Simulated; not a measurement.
HfGa2: results and run times by method

The system is a crystal of composition HfGa2. A relaxation of cell and atoms at the r²SCAN level (3 atoms, 6×6×6 k mesh) took 12 s, on 1 thread of a virtual AMD Turin (Zen 5). Every run below took under a minute.

Starting cell: 3 atoms, space group Fm-3m, edges of 4.178 Å, angles of 60°, 17.19 Å³ per atom. Relaxation of cell and atoms, run with an electronic-structure code. Settings: plane waves to 500 eV with PAW; a 6×6×6 k mesh; no spin polarisation. r²SCAN took 12 s on 1 thread of a virtual AMD Turin (Zen 5). Result: relaxed volume 21.28 Å³/atom, no gap.

Starting cell: 3 atoms, space group Fm-3m, edges of 4.252 Å, angles of 60°, 18.12 Å³ per atom. Relaxation of cell and atoms, computed with an electronic-structure code. Settings: plane waves to 420 eV with PAW; a 6×6×6 k mesh; no spin polarisation. PBE took 11 s on 1 thread of an Arm Neoverse V2. Result: relaxed volume 21.84 Å³/atom, no gap.

The r²SCAN run was launched with:
    dft run input.yaml --threads 1 --pin off --max-ram 3072MiB --backend cpu --events-out ev --progress --plain --runs-dir out

Times are wall-clock times, each measured once on a host shared with other jobs, which makes it rough. The times of the program are those of a development build of December 2026. Results belong to these settings; their convergence is not shown here.
